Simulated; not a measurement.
# The cost of calculations on Pb4S4

Pb4S4 has 8 atoms, and is taken here with a charge of −1 and with spin multiplicity 2. A run at the PBE0-D4/def2-SVP level (176 basis functions) took 19 s, on 4 threads of an AMD EPYC 9R45 (Zen 5). Every run below took under a minute.

Neighbour distances: Pb–S 2.71 Å. Single points, run with an electronic-structure code. Settings: def2-SVP (176 functions); unrestricted; no search from other starts; core potential. Each one ran with 4 threads of an AMD EPYC 9R45 (Zen 5).
- PBE-D4 (started from an earlier run): 9.5 s; energy −2363.67500 hartree
- PBE0-D4: 19 s; energy −2363.66417 hartree

No ratio is drawn from the two times, since the runs differ in settings. The highest filled level lies above zero in at least one run, where the extra charge is then held only by the finite basis.

The PBE0-D4 run was launched with `dft run in.yaml --threads 4 --pin off --events-out ev --progress --plain --max-ram 4787MiB`.

Each time is the wall time of a single run on a host shared with other jobs, which makes it rough. The times of the program are those of a development build of December 2026. The results hold for the settings shown, and need not be converged.
